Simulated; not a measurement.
# What r²SCAN and CCSD(T) cost for CH2LiO2

CH2LiO2 (SMILES [O]1[Li]2<-[CH2]1[O]2) has 6 atoms, and is taken here as neutral and with spin multiplicity 2. A run at the CCSD(T)/def2-TZVP level (119 basis functions) finished in 43 s, on 2 threads of an Arm Neoverse V2. Every run below took under a minute.

Neighbour distances: C–O 1.34 Å, Li–O 1.85 Å, Li–C 2.14 Å, C–H 1.14 Å. Single points, computed with an electronic-structure code. Settings: unrestricted. Each one ran with 2 threads of an Arm Neoverse V2.

| Method | Basis | Energy (hartree) | Correlation energy (hartree) | Dipole (D) | Wall time | Notes |
| --- | --- | --- | --- | --- | --- | --- |
| PBE0 | def2-TZVPD (152 functions) | −197.11554 | – | 3.22 | 4.5 s | also forces |
| CCSD(T) | def2-TZVP (119 functions) | −196.96249 | −0.70572 | – | 43 s | 3 frozen orbitals |

No ratio is drawn from the two times, since the runs differ in settings. The T1 diagnostic reaches 0.086, so coupled cluster is less dependable here than usual.

Another geometry was used too. Neighbour distances: C–O 1.31 Å, Li–O 1.80 Å, Li–C 2.10 Å, C–H 1.13 Å. Single point, computed with an electronic-structure code. Settings: def2-SVP (61 functions); unrestricted; no search from other starts. r²SCAN-D4 took 2.0 s on 2 threads of an Arm Neoverse V2. Result: energy −197.00895 hartree.

The CCSD(T)/def2-TZVP run was launched with `dft run input.yaml --threads 2 --pin off --max-ram 4350MiB --events-out events.jsonl --progress --plain --runs-dir runs`.

Each time is the wall time of a single run on a host shared with other jobs, which makes it rough. The times of the program are those of a development build of December 2026. Unless noted, its times include a search for a lower state from other starts. The results hold for the settings shown, and need not be converged.
